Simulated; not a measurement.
# How long does CCSD(T) take for C5H7FO2S?

C5H7FO2S (SMILES CSC1CC(F)(C=O)O1) has 16 atoms, and is taken here as neutral and with spin multiplicity 1. A run at the CCSD(T)/def2-SVP level (165 basis functions) needed 86 s, on 4 threads of an Arm Neoverse V1. Every run below took under five minutes.

Neighbour distances include: C–S 1.80 to 1.82 Å, C–F 1.37 Å, C–O 1.20 to 1.46 Å, C–C 1.52 to 1.55 Å. Single points, computed with an electronic-structure code. Each run used 4 threads of an Arm Neoverse V1.

| Method | Basis | Energy (hartree) | Correlation energy (hartree) | Wall time | Notes |
| --- | --- | --- | --- | --- | --- |
| MP2 | def2-TZVPP (388 functions) | −841.95556 | −1.70343 | 15 s | 13 frozen orbitals |
| CCSD(T) | def2-SVP (165 functions) | −841.04637 | −1.45874 | 86 s | 13 frozen orbitals |

No ratio is drawn from the two times, since the runs differ in settings.

Another geometry was used too. Neighbour distances include: C–S 1.81 to 1.82 Å, C–F 1.38 Å, C–O 1.19 to 1.43 Å, C–C 1.52 to 1.53 Å. Single point, run with an electronic-structure code. Settings: def2-SVP (165 functions); no search from other starts. r²SCAN-D4 took 2.8 s on 4 threads of an Arm Neoverse V1. Result: energy −842.46538 hartree.

The CCSD(T)/def2-SVP run was launched with `dft run input.yaml --threads 4 --pin off --max-ram 7830MiB --events-out events.jsonl --progress --plain --runs-dir runs`.

Each time is the wall time of a single run on a shared host, where other jobs can slow it. The program was a development build of December 2026, and later builds may differ in speed. Unless noted, its times include a search for a lower state from other starts. Results belong to these settings; their convergence is not shown here.
